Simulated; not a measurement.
# Timings for Al7N7H20: PBE and PBE0

Al7N7H20 has 34 atoms, and is taken here as neutral and with spin multiplicity 3, which need not be its ground state. A run at the PBE0-D4/def2-TZVP level (596 basis functions) took 12 s, on one NVIDIA H100 GPU and 2 threads of an AMD EPYC 7R13 (Zen 3). Every run below took under a minute.

Neighbour distances: Al–N 1.90 to 1.98 Å, Al–H 1.60 to 1.63 Å, N–H 1.03 to 1.04 Å. Single points, computed with an electronic-structure code. Settings: def2-TZVP (596 functions); unrestricted; no search from other starts; density fitting. Hardware for each run: one NVIDIA H100 GPU and 2 threads of an AMD EPYC 7R13 (Zen 3).
- PBE-D4 (started from an earlier run): 12 s; energy −2091.57592 hartree
- PBE0-D4: 12 s; energy −2091.75279 hartree

No ratio is drawn from the two times, since the runs differ in settings.

The PBE0-D4 run was launched with `dft run in.yaml --threads 2 --pin off --events-out ev --progress --plain --max-ram 32768MiB --backend cuda --devices 0, --max-vram 18GiB`.

Times are wall-clock times, each measured once on a host shared with other jobs, which makes it rough. Other jobs may have used the GPU too. The program was a development build of December 2026, and later builds may differ in speed. The results hold for the settings shown, and need not be converged.
